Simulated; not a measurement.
# How long does PBE0 take for C28H12CoN4?

C28H12CoN4 has 45 atoms, and is taken here with a charge of +1 and with spin multiplicity 1. A run at the PBE0-D4/def2-SVP level (539 basis functions) took 22 s, on one NVIDIA H100 GPU and 2 threads of an AMD EPYC 7R13 (Zen 3).

Neighbour distances: Co–N 1.98 Å, C–N 1.38 Å, C–C 1.23 to 1.44 Å, C–H 1.08 to 1.09 Å. Single points, run with an electronic-structure code. Settings: def2-SVP (539 functions); no search from other starts; density fitting. Hardware for each run: one NVIDIA H100 GPU and 2 threads of an AMD EPYC 7R13 (Zen 3).
- PBE-D4 (started from an earlier run): 21 s; energy −2672.76454 hartree
- r²SCAN-D4 (started from an earlier run): 15 s; energy −2673.74216 hartree
- PBE0-D4: 22 s; energy −2672.74891 hartree, HOMO–LUMO gap 0.99 eV

No ratio to PBE-D4 is drawn for r²SCAN-D4 or PBE0-D4, because of different settings or a start from an earlier run.

The PBE0-D4 run was launched with `dft run in.yaml --threads 2 --pin off --events-out ev --progress --plain --max-ram 32768MiB --backend cuda --devices 0, --max-vram 18GiB`.

Each time is the wall time of a single run on a host shared with other jobs, which makes it rough. Other jobs may have used the GPU too. The times of the program are those of a development build of December 2026. Results belong to these settings; their convergence is not shown here.
